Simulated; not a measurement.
# C4H8N2O at 3 levels of theory: results, times and hardware

C4H8N2O (SMILES CN=CCNC=O) has 15 atoms, and is taken here as neutral and with spin multiplicity 1. A run at the CCSD(T)/def2-SVP level (138 basis functions) took 28 s, on 4 threads of an Arm Neoverse V1.

Neighbour distances include: C–O 1.23 Å, C–N 1.28 to 1.44 Å, C–C 1.50 Å, N–H 1.03 Å. Single points, computed with an electronic-structure code. Hardware for each run: 4 threads of an Arm Neoverse V1.
- MP2 (def2-TZVPP, 329 functions; 7 frozen orbitals): 7.8 s; energy −341.30929 hartree, correlation energy −1.30063 hartree
- CCSD(T) (def2-SVP, 138 functions; 7 frozen orbitals): 28 s; energy −340.76778 hartree, correlation energy −1.14781 hartree

No ratio is drawn from the two times, since the runs differ in settings.

Another geometry was used too. Neighbour distances include: C–O 1.20 Å, C–N 1.25 to 1.45 Å, C–C 1.50 Å, N–H 1.01 Å. Single point, run with an electronic-structure code. Settings: def2-SVP (138 functions); no search from other starts. r²SCAN-D4 took 1.6 s on 4 threads of an Arm Neoverse V1. Result: energy −341.50458 hartree.

The CCSD(T)/def2-SVP run was launched with `dft run input.yaml --threads 4 --pin off --max-ram 7830MiB --events-out events.jsonl --progress --plain --runs-dir runs`.

Times are wall-clock times, each measured once on a shared host, where other jobs can slow it. The times of the program are those of a development build of December 2026. Unless noted, its times include a search for a lower state from other starts. The results hold for the settings shown, and need not be converged.
